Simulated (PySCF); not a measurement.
# What KT2 and PBE0 cost for C8H4F6O

C8H4F6O (SMILES Oc1cc(C(F)(F)F)cc(C(F)(F)F)c1) has 19 atoms, and is taken here as neutral and with spin multiplicity 1. A run at the PBE0/def2-SVP level (230 basis functions) needed 46 s in PySCF, on 1 thread of an Arm Neoverse N1.

Neighbour distances include: C–F 1.34 to 1.35 Å, C–O 1.34 Å, C–C 1.38 to 1.51 Å, O–H 0.97 Å. Single point, computed with PySCF 2.14.0 (with in-house routines). Settings: def2-SVP (230 functions); density fitting. PBE0 took 46 s on 1 thread of an Arm Neoverse N1. Result: energy −979.84388 hartree, HOMO–LUMO gap 5.97 eV, dipole 3.30 D.

The geometry is the same as above. NMR calculation with field gradients, computed with PySCF 2.14.0 (with in-house routines). Settings: 6-31G* (218 functions); density fitting. KT2 took 2.0 min on 1 thread of an Arm Neoverse N1. Result: mean C shielding 78.4 ppm, mean H shielding 26.22 ppm, HOMO–LUMO gap 4.13 eV.

Each time is the wall time of a single run on a host shared with other jobs, which makes it rough. Results belong to these settings; their convergence is not shown here.
